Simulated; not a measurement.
# C3H10BGeN: results and run times by method

C3H10BGeN (SMILES B[NH][GeH2][C](=C)C) has 16 atoms, and is taken here as neutral and with spin multiplicity 1. A run at the CCSD(T)/def2-SVP level (152 basis functions) took 44 s, on 4 threads of an Arm Neoverse V1. Every run below took under a minute.

Neighbour distances include: Ge–N 1.87 Å, Ge–C 1.96 Å, C–C 1.34 to 1.51 Å, B–N 1.40 Å. Single points, run with an electronic-structure code. Each one ran with 4 threads of an Arm Neoverse V1.

| Method | Basis | Energy (hartree) | Correlation energy (hartree) | Wall time | Notes |
| --- | --- | --- | --- | --- | --- |
| MP2 | def2-TZVPP (343 functions) | −2275.10178 | −1.07674 | 10 s | 14 frozen orbitals |
| CCSD(T) | def2-SVP (152 functions) | −2274.53289 | −0.99366 | 44 s | 14 frozen orbitals |

No ratio is drawn from the two times, since the runs differ in settings.

Another geometry was used too. Neighbour distances include: Ge–N 1.84 Å, Ge–C 1.96 Å, C–C 1.32 to 1.49 Å, B–N 1.39 Å. Single point, computed with an electronic-structure code. Settings: def2-SVP (152 functions); no search from other starts. r²SCAN-D4 took 2.4 s on 4 threads of an Arm Neoverse V1. Result: energy −2276.41182 hartree.

The CCSD(T)/def2-SVP run was launched with `dft run input.yaml --threads 4 --pin off --max-ram 7830MiB --events-out events.jsonl --progress --plain --runs-dir runs`.

Times are wall-clock times, each measured once on a host shared with other jobs, which makes it rough. The program was a development build of December 2026, and later builds may differ in speed. Unless noted, its times include a search for a lower state from other starts. The results hold for the settings shown, and need not be converged.
